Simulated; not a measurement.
# CH2AlN at 4 levels of theory: results, times and hardware

CH2AlN has 5 atoms, and is taken here with a charge of −1 and with spin multiplicity 2. A run at the CCSD(T)/def2-SVPD level (80 basis functions) finished in 6.9 s, on 1 thread of an Intel Xeon Platinum 8375C (Ice Lake). Every run below took under ten seconds.

Neighbour distances: Al–N 1.93 Å, C–N 1.19 Å, Al–H 1.64 Å. Single points, run with an electronic-structure code. Settings: unrestricted. Hardware for each run: 1 thread of an Intel Xeon Platinum 8375C (Ice Lake).
- PBE0 (def2-TZVPD, 135 functions; also forces): 4.8 s; energy −336.31338 hartree
- MP2 (def2-TZVPPD, 156 functions; 7 frozen orbitals): 3.6 s; energy −335.88092 hartree, correlation energy −0.41712 hartree
- CCSD(T) (def2-SVPD, 80 functions; 7 frozen orbitals): 6.9 s; energy −335.67079 hartree, correlation energy −0.39806 hartree

No ratio to PBE0/def2-TZVPD is drawn for MP2/def2-TZVPPD or CCSD(T)/def2-SVPD, since the runs differ in settings. The highest filled level lies above zero in at least one run, where the extra charge is then held only by the finite basis.

Another geometry was used too. Neighbour distances: Al–N 1.85 Å, C–N 1.19 Å, Al–H 1.66 Å. Single point, computed with an electronic-structure code. Settings: def2-SVPD (80 functions); unrestricted; no search from other starts. r²SCAN-D4 took 2.2 s on 1 thread of an Intel Xeon Platinum 8375C (Ice Lake). Result: energy −336.27097 hartree.

The highest filled level lies above zero in at least one run, where the extra charge is then held only by the finite basis.

The CCSD(T)/def2-SVPD run was launched with `dft run input.yaml --threads 1 --pin off --max-ram 2610MiB --events-out events.jsonl --progress --plain --runs-dir runs`.

Times are wall-clock times, each measured once on a shared host, where other jobs can slow it. The program was a development build of December 2026, and later builds may differ in speed. Unless noted, its times include a search for a lower state from other starts. Results belong to these settings; their convergence is not shown here.
